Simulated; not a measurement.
# CClGe: results and run times by method

CClGe has 3 atoms, and is taken here as neutral and with spin multiplicity 4, which need not be its ground state. A run at the CCSDT(Q)/cc-pVDZ level (59 basis functions) took 75 s, on 1 thread of an Arm Neoverse V2. Every run below took under five minutes.

Neighbour distances: Ge–Cl 2.13 Å, Ge–C 1.80 Å. Single points, run with an electronic-structure code. Settings: cc-pVDZ (59 functions). Each one ran with 1 thread of an Arm Neoverse V2.

| Method | Energy (hartree) | Correlation energy (hartree) | Wall time | Notes |
| --- | --- | --- | --- | --- |
| BLYP | −2575.10968 | – | 9.5 s | unrestricted |
| PBE | −2574.51113 | – | 10 s | unrestricted |
| r²SCAN | −2574.99475 | – | 14 s | unrestricted |
| HF | −2572.50327 | – | 7.5 s | unrestricted |
| B3LYP | −2575.11605 | – | 3.0 s | unrestricted |
| PBE0 | −2574.59572 | – | 3.3 s | unrestricted |
| ωB97M-V | −2574.90562 | – | 13 s | unrestricted |
| B2PLYP | −2574.45114 | – | 6.5 s | 20 frozen orbitals; unrestricted |
| MP2 | −2572.81419 | −0.31091 | 19 s | 15 frozen orbitals; unrestricted; also forces |
| RPA@PBE | −2572.98008 | −0.51566 | 15 s | 20 frozen orbitals; unrestricted |
| CCSD(T) | −2572.86388 | −0.36062 | 2.5 s | 15 frozen orbitals; unrestricted; no search from other starts |
| CCSDT(Q) | −2572.84805 | −0.35066 | 75 s | 20 frozen orbitals; restricted open-shell |

No ratio to PBE is drawn for the higher levels, because of different settings or searches for a lower state.

The CCSDT(Q) run was launched with `dft run in.yaml --threads 1 --pin off --events-out ev --progress --plain --max-ram 2393MiB`.

Each time is the wall time of a single run on a shared host, where other jobs can slow it. The program was a development build of December 2026, and later builds may differ in speed. Unless noted, its times include a search for a lower state from other starts. Results belong to these settings; their convergence is not shown here.
